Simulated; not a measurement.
# C2H7NO2Si2 at 3 levels of theory: results, times and hardware

C2H7NO2Si2 (SMILES O=C[SiH](C=O)N[SiH3]) has 14 atoms, and is taken here as neutral and with spin multiplicity 1. A run at the CCSD(T)/def2-SVP level (141 basis functions) took 20 s, on 2 threads of an Intel Xeon 6975P-C (Granite Rapids).

Neighbour distances include: Si–N 1.73 to 1.74 Å, Si–C 1.93 to 1.94 Å, C–O 1.21 Å, Si–H 1.49 Å. Single points, run with an electronic-structure code. Each one ran with 2 threads of an Intel Xeon 6975P-C (Granite Rapids).

| Method | Basis | Energy (hartree) | Correlation energy (hartree) | Wall time | Notes |
| --- | --- | --- | --- | --- | --- |
| MP2 | def2-TZVPP (337 functions) | −863.22311 | −1.21792 | 16 s | 15 frozen orbitals |
| CCSD(T) | def2-SVP (141 functions) | −862.52315 | −1.06910 | 20 s | 15 frozen orbitals |

No ratio is drawn from the two times, since the runs differ in settings.

Another geometry was used too. Neighbour distances include: Si–N 1.72 to 1.75 Å, Si–C 1.92 Å, C–O 1.20 Å, Si–H 1.46 to 1.47 Å. Single point, run with an electronic-structure code. Settings: def2-SVP (141 functions); no search from other starts. r²SCAN-D4 took 3.3 s on 2 threads of an Intel Xeon 6975P-C (Granite Rapids). Result: energy −863.99750 hartree, HOMO–LUMO gap 2.72 eV.

The CCSD(T)/def2-SVP run was launched with `dft run input.yaml --threads 2 --pin off --max-ram 5220MiB --events-out events.jsonl --progress --plain --runs-dir runs`.

Each time is the wall time of a single run on a shared host, where other jobs can slow it. The times of the program are those of a development build of December 2026. Unless noted, its times include a search for a lower state from other starts. The results hold for the settings shown, and need not be converged.
